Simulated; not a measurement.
# How long does r²SCAN take for Ga5SiTe2?

The system is a crystal of composition Ga5SiTe2. A run at the r²SCAN level (8 atoms, 6×6×6 k mesh) took 48 s, on 1 thread of an Intel Xeon 6975P-C (Granite Rapids).

Cell: 8 atoms, space group P-42m, edges of 6.006, 6.006 and 6.097 Å, angles of 90°, 27.49 Å³ per atom. Single points with forces and stress, run with an electronic-structure code. Settings: no spin polarisation. Hardware for each run: 1 thread of an Intel Xeon 6975P-C (Granite Rapids).

| Method | Basis | k mesh | Gap (eV) | Pressure (GPa) | Largest force (eV/Å) | Wall time |
| --- | --- | --- | --- | --- | --- | --- |
| PBE | PAW, 420 eV | 4×4×4 | none | 0.0 | 0.016 | 9.6 s |
| r²SCAN | PAW, 500 eV | 6×6×6 | none | −1.8 | 0.035 | 48 s |

No cost ratio is given, since the runs differ in settings.

The r²SCAN run was launched with `dft run input.yaml --threads 1 --pin off --max-ram 2560MiB --backend cpu --events-out ev --progress --plain --runs-dir out`.

Each time is the wall time of a single run on a host shared with other jobs, which makes it rough. The times of the program are those of a development build of December 2026. Results belong to these settings; their convergence is not shown here.
